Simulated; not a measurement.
# How long does CCSD(T) take for CH6LiNSi?

CH6LiNSi has 10 atoms, and is taken here as neutral and with spin multiplicity 1. A run at the CCSD(T)/def2-TZVPP level (207 basis functions) took 69 s, on 2 threads of an Arm Neoverse V1.

Neighbour distances include: Si–N 1.84 Å, Si–C 1.79 Å, Li–Si 2.52 Å, Li–N 2.00 Å. Single points, run with an electronic-structure code. Settings: def2-TZVPP (207 functions). Each run used 2 threads of an Arm Neoverse V1.
- PBE-D4: 2.7 s; energy −393.26690 hartree
- r²SCAN-D4: 5.5 s; energy −393.47683 hartree
- B3LYP-D4: 3.2 s; energy −393.61159 hartree
- PBE0-D4: 3.4 s; energy −393.31145 hartree, HOMO–LUMO gap 4.55 eV
- ωB97M-V: 12 s; energy −393.48445 hartree
- CCSD(T) (7 frozen orbitals): 69 s; energy −392.90451 hartree, correlation energy −0.63476 hartree

With matching settings and hardware, r²SCAN-D4 took about 2.1 times as long as PBE-D4, ωB97M-V about 4.3 times and CCSD(T) about 26 times.

The CCSD(T) run was launched with `dft run in.yaml --threads 2 --pin off --events-out ev --progress --plain --max-ram 4352MiB`.

Times are wall-clock times, each measured once on a shared host, where other jobs can slow it. The times of the program are those of a development build of December 2026. Unless noted, its times include a search for a lower state from other starts. Results belong to these settings; their convergence is not shown here.
